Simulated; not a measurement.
What HF and r²SCAN cost for GaSi2H6I

GaSi2H6I (SMILES [SiH2+][GaH-]([SiH3])[I]) has 10 atoms, and is taken here as neutral and with spin multiplicity 1. A run at the r²SCAN-D4/def2-SVP level (124 basis functions) finished in 3.6 s, on 2 threads of an Arm Neoverse V1. Every run below took under ten seconds.

Neighbour distances: Ga–I 2.60 Å, Ga–Si 2.39 to 2.52 Å, Ga–H 1.62 Å, Si–H 1.47 to 1.49 Å. Single points, run with an electronic-structure code. Each run used 2 threads of an Arm Neoverse V1.

Method     Basis                     Energy (hartree)  Wall time  Notes
r²SCAN-D4  def2-SVP (124 functions)  −2804.76811       3.6 s      no search from other starts; core potential
HF         STO-3G (69 functions)     −9326.28693       1.0 s

No ratio is drawn from the two times, since the runs differ in settings.

The r²SCAN-D4/def2-SVP run was launched with:
    dft run input.yaml --threads 2 --pin off --max-ram 4350MiB --events-out events.jsonl --progress --plain --runs-dir runs

Times are wall-clock times, each measured once on a host shared with other jobs, which makes it rough. The program was a development build of December 2026, and later builds may differ in speed. Unless noted, its times include a search for a lower state from other starts. The results hold for the settings shown, and need not be converged.
